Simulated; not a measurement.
# What r²SCAN and PBE0 cost for CH3FSi2

CH3FSi2 (SMILES FC=[Si]=[SiH2]) has 7 atoms, and is taken here as neutral and with spin multiplicity 1. A geometry optimisation at the PBE0-D4/def2-TZVP level (154 basis functions) needed 1.7 min, on 2 threads of an Arm Neoverse V1. Every run below took under five minutes.

Neighbour distances at the start include: Si–Si 2.22 Å, Si–C 1.77 Å, C–F 1.39 Å, Si–H 1.49 Å. Geometry optimisations, run with an electronic-structure code.

| Method | Basis | Energy (hartree) | Dipole (D) | Wall time | Hardware |
| --- | --- | --- | --- | --- | --- |
| r²SCAN-D4 | def2-SVP (79 functions) | −718.20213 | 0.77 | 2.5 min | 1 thread, Arm Neoverse V2 |
| PBE0-D4 | def2-TZVP (154 functions) | −718.30585 | 0.45 | 1.7 min | 2 threads, Arm Neoverse V1 |

No ratio is drawn from the two times, since the runs differ in hardware and settings.

The PBE0-D4/def2-TZVP run was launched with `dft run in.yaml --threads 2 --pin off --events-out ev --progress --plain --max-ram 4352MiB`.

Each time is the wall time of a single run on a shared host, where other jobs can slow it. The program was a development build of December 2026, and later builds may differ in speed. Unless noted, its times include a search for a lower state from other starts. The results hold for the settings shown, and need not be converged.
